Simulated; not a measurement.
# Ga36BN35 at 3 levels of theory: results, times and hardware

The system is a supercell of composition Ga36BN35 with a charge of −2 per cell. A run at the HSE06 level (72 atoms, 1×1×1 shifted k mesh) took 25 s, on one NVIDIA H100 GPU and 4 threads of an AMD EPYC 7R13 (Zen 3), building on an earlier run. Every run below took under a minute.

Cell: 72 atoms, edges of 9.656, 9.656 and 10.487 Å, angles of 90°, 90° and 120°, 11.76 Å³ per atom. Single points with forces, run with an electronic-structure code. Settings: no spin polarisation. Each run used one NVIDIA H100 GPU and 4 threads of an AMD EPYC 7R13 (Zen 3).
- PBE (plane waves to 420 eV with PAW (an earlier set); 2×2×2 shifted mesh; started from an earlier run; also populations and analysis of states): 8.9 s; gap 1.43 eV, largest force 0.096 eV/Å
- r²SCAN (plane waves to 500 eV with PAW (an earlier set); 2×2×2 shifted mesh): 10 s; gap 1.72 eV, largest force 0.116 eV/Å
- HSE06 (plane waves to 420 eV with PAW (an earlier set); 1×1×1 shifted mesh; started from an earlier run; also populations and analysis of states): 25 s; gap 3.27 eV, largest force 0.124 eV/Å

No ratio to PBE is drawn for r²SCAN or HSE06, since the runs differ in settings.

Times are wall-clock times, each measured once on a host shared with other jobs, which makes it rough. Other jobs may have used the GPU too. The times of the program are those of a development build of December 2026. Gaps lie between the cell's highest filled and lowest empty level on the k mesh. The 1×1×1 mesh is coarse, and a denser one would cost more. Results belong to these settings; their convergence is not shown here.
